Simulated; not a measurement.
# What r²SCAN and CCSD(T) cost for NSO

NSO (SMILES O=N[S]) has 3 atoms, and is taken here as neutral and with spin multiplicity 2. A run at the CCSD(T)/def2-TZVPP level (104 basis functions) finished in 19 s, on 1 thread of an Arm Neoverse V1. Every run below took under a minute.

Neighbour distances: N–S 1.61 Å, N–O 1.19 Å. Single points, computed with an electronic-structure code. Settings: unrestricted. Hardware for each run: 1 thread of an Arm Neoverse V1.

| Method | Basis | Energy (hartree) | Correlation energy (hartree) | Dipole (D) | Wall time | Notes |
| --- | --- | --- | --- | --- | --- | --- |
| PBE0 | def2-TZVPD (123 functions) | −527.86096 | – | 0.69 | 6.3 s | also forces |
| CCSD(T) | def2-TZVPP (104 functions) | −527.42686 | −0.62993 | – | 19 s | 7 frozen orbitals |

No cost ratio is given, since the runs differ in settings. ⟨S²⟩ of the unrestricted determinant reaches 1.36, against 0.75 for a pure spin state. The T1 diagnostic reaches 0.073, so coupled cluster is less dependable here than usual.

Another geometry was used too. Neighbour distances: N–S 1.52 Å, N–O 1.20 Å. Single point, run with an electronic-structure code. Settings: def2-SVP (46 functions); unrestricted; no search from other starts. r²SCAN-D4 took 1.8 s on 1 thread of an Arm Neoverse V1. Result: energy −527.75674 hartree.

The CCSD(T)/def2-TZVPP run was launched with `dft run input.yaml --threads 1 --pin off --max-ram 2610MiB --events-out events.jsonl --progress --plain --runs-dir runs`.

Times are wall-clock times, each measured once on a host shared with other jobs, which makes it rough. The program was a development build of December 2026, and later builds may differ in speed. Unless noted, its times include a search for a lower state from other starts. Results belong to these settings; their convergence is not shown here.
